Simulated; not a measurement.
Si2H6SF at 2 levels of theory: results, times and hardware

Si2H6SF (SMILES F[SiH2][SH+][SiH3]) has 10 atoms, and is taken here with a charge of +1 and with spin multiplicity 3, which need not be its ground state. A run at the PBE0/def2-TZVPD level (226 basis functions) finished in 71 s, on 1 thread of an Intel Xeon Platinum 8488C (Sapphire Rapids). Every run below took under five minutes.

Neighbour distances: Si–S 2.28 to 2.30 Å, Si–F 1.60 Å, S–H 1.35 Å, Si–H 1.47 Å. Single point, computed with an electronic-structure code. Settings: def2-TZVPD (226 functions); unrestricted. PBE0 took 71 s on 1 thread of an Intel Xeon Platinum 8488C (Sapphire Rapids). Result: energy −1079.79031 hartree.

Another geometry was used too. Neighbour distances: Si–S 2.28 to 2.33 Å, Si–F 1.60 Å, S–H 1.33 Å, Si–H 1.44 to 1.46 Å. Single point, run with an electronic-structure code. Settings: def2-SVP (98 functions); unrestricted; no search from other starts. r²SCAN-D4 took 5.1 s on 1 thread of an Intel Xeon Platinum 8488C (Sapphire Rapids). Result: energy −1079.68051 hartree.

The PBE0/def2-TZVPD run was launched with:
    dft run input.yaml --threads 1 --pin off --max-ram 2610MiB --events-out events.jsonl --progress --plain --runs-dir runs

Each time is the wall time of a single run on a shared host, where other jobs can slow it. The program was a development build of December 2026, and later builds may differ in speed. Unless noted, its times include a search for a lower state from other starts. The results hold for the settings shown, and need not be converged.
